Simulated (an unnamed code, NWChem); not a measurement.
# SiHSClF: results and run times by method

SiHSClF (SMILES F[Si](S)Cl) has 5 atoms, and is taken here as neutral and with spin multiplicity 2. A run at the B3LYP/6-311G** level (102 basis functions) needed 32 s in NWChem, on 1 thread of an Intel Xeon Platinum 8488C (Sapphire Rapids).

Neighbour distances: Si–Cl 2.05 Å, Si–S 2.13 Å, Si–F 1.59 Å, S–H 1.35 Å. Single points with forces, computed with NWChem 7.3.0. Settings: unrestricted. Hardware for each run: 1 thread of an Intel Xeon Platinum 8488C (Sapphire Rapids).

| Method | Basis | Energy (hartree) | Dipole (D) | Wall time |
| --- | --- | --- | --- | --- |
| HF | 3-21G (50 functions) | −1239.81259 | 0.99 | 4.2 s |
| B3LYP | 6-311G** (102 functions) | −1248.51632 | 0.62 | 32 s |

No cost ratio is given, since the runs differ in settings.

Neighbour distances at the start: Si–Cl 2.06 Å, Si–S 2.16 Å, Si–F 1.61 Å, S–H 1.35 Å. Geometry optimisation, run with the unnamed code. Settings: def2-SVP (73 functions); unrestricted. PBE-D4 result: energy −1247.38253 hartree, dipole 1.61 D.

The B3LYP/6-311G** run was launched with `python run.py`.

Times are wall-clock times, each measured once on a shared host, where other jobs can slow it. The unnamed code was a development build of December 2026. Results belong to these settings; their convergence is not shown here.
